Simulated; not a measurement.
# How long does PBE0 take for Li2Cl2?

Li2Cl2 has 4 atoms, and is taken here as neutral and with spin multiplicity 3, which need not be its ground state. A run at the PBE0-D4/def2-TZVP level (102 basis functions) finished in 2.1 s, on 4 threads of an Arm Neoverse N1. Every run below took under ten seconds.

Neighbour distances: Li–Cl 2.32 Å. Single points, computed with an electronic-structure code. Settings: def2-TZVP (102 functions); unrestricted; no search from other starts. Each one ran with 4 threads of an Arm Neoverse N1.

| Method | Energy (hartree) | Wall time | Notes |
| --- | --- | --- | --- |
| PBE-D4 | −935.09102 | 1.7 s | started from an earlier run |
| r²SCAN-D4 | −935.43659 | 4.3 s | started from an earlier run |
| PBE0-D4 | −935.16290 | 2.1 s |  |

No ratio to PBE-D4 is drawn for r²SCAN-D4 or PBE0-D4, because of different settings or a start from an earlier run.

The PBE0-D4 run was launched with `dft run in.yaml --threads 4 --pin off --events-out ev --progress --plain --max-ram 3916MiB`.

Times are wall-clock times, each measured once on a host shared with other jobs, which makes it rough. The program was a development build of December 2026, and later builds may differ in speed. The results hold for the settings shown, and need not be converged.
